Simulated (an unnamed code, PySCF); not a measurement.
# What CCSD(T) cost for Si2NH5Cl2

Si2NH5Cl2 (SMILES [SiH3]N[SiH](Cl)Cl) has 10 atoms, and is taken here as neutral and with spin multiplicity 1. A run at the CCSD(T)/def2-TZVPP level (269 basis functions) took 3.0 min in the unnamed code, on 4 threads of an Arm Neoverse V1.

Neighbour distances: Si–Cl 2.05 Å, Si–N 1.70 to 1.74 Å, Si–H 1.47 to 1.49 Å, N–H 1.01 Å. Single points, run with the unnamed code. Each run used 4 threads of an Arm Neoverse V1.

| Method | Basis | Energy (hartree) | Correlation energy (hartree) | HOMO–LUMO gap (eV) | Dipole (D) | Wall time | Notes |
| --- | --- | --- | --- | --- | --- | --- | --- |
| LDA | def2-TZVPP (269 functions) | −1551.60370 | – | 5.76 | – | 1.7 s |  |
| BLYP-D4 | def2-TZVPP (269 functions) | −1557.35773 | – | 5.87 | – | 2.6 s |  |
| B97M-V | def2-TZVPP (269 functions) | −1556.98354 | – | 6.49 | – | 11 s |  |
| r²SCAN-D4 | def2-TZVPP (269 functions) | −1557.23666 | – | 6.63 | 1.74 | 6.5 s | also forces |
| HSE06-D4 | def2-TZVPP (269 functions) | −1556.74065 | – | 7.32 | – | 4.8 s |  |
| PBE0-D4 | def2-TZVPP (269 functions) | −1556.77282 | – | 8.09 | – | 4.6 s |  |
| r²SCANh-D4 | def2-TZVPP (269 functions) | −1557.22905 | – | 7.41 | – | 7.5 s |  |
| B2PLYP | def2-TZVPP (269 functions) | −1556.83326 | – | – | – | 7.0 s | 21 frozen orbitals |
| MP2 | def2-QZVPP (487 functions) | −1555.42278 | −0.90502 | – | – | 25 s | 21 frozen orbitals |
| RPA@PBE | def2-TZVPP (269 functions) | −1555.81673 | −1.41377 | – | – | 6.0 s | 21 frozen orbitals |
| CCSD(T) | def2-TZVPP (269 functions) | −1555.40209 | −0.93126 | – | – | 3.0 min | 21 frozen orbitals |

On like hardware and at like settings, B2PLYP/def2-TZVPP took about 4.1 times as long as LDA/def2-TZVPP, RPA@PBE/def2-TZVPP about 3.5 times and CCSD(T)/def2-TZVPP about 100 times. No ratio to LDA/def2-TZVPP is drawn for r²SCAN-D4/def2-TZVPP or MP2/def2-QZVPP, since the runs differ in settings.

Neighbour distances: Si–Cl 2.05 Å, Si–N 1.70 to 1.74 Å, Si–H 1.47 to 1.49 Å, N–H 1.01 Å. Single points, run with PySCF 2.14.0. Each one ran with 1 thread of an Arm Neoverse V1.

| Method | Basis | Energy (hartree) | HOMO–LUMO gap (eV) | Dipole (D) | Notes |
| --- | --- | --- | --- | --- | --- |
| PBE | STO-3G (46 functions) | −1539.00951 | 6.03 | 3.53 | also forces |
| HF | def2-SVP (111 functions) | −1553.87213 | 15.22 | 2.00 | also forces |
| PBE0 | def2-SVP (111 functions) | −1556.16548 | 8.49 | 1.86 | also forces |
| B2PLYP | 6-311+G** (172 functions) | −1556.74220 | – | – | 21 frozen orbitals |

The CCSD(T)/def2-TZVPP run was launched with `dft run in.yaml --threads 4 --pin off --events-out ev --progress --plain --max-ram 10444MiB`.

Each time is the wall time of a single run on a shared host, where other jobs can slow it. The unnamed code was a development build of December 2026, and later builds may differ in speed. Unless noted, its times include a search for a lower state from other starts. Results belong to these settings; their convergence is not shown here.
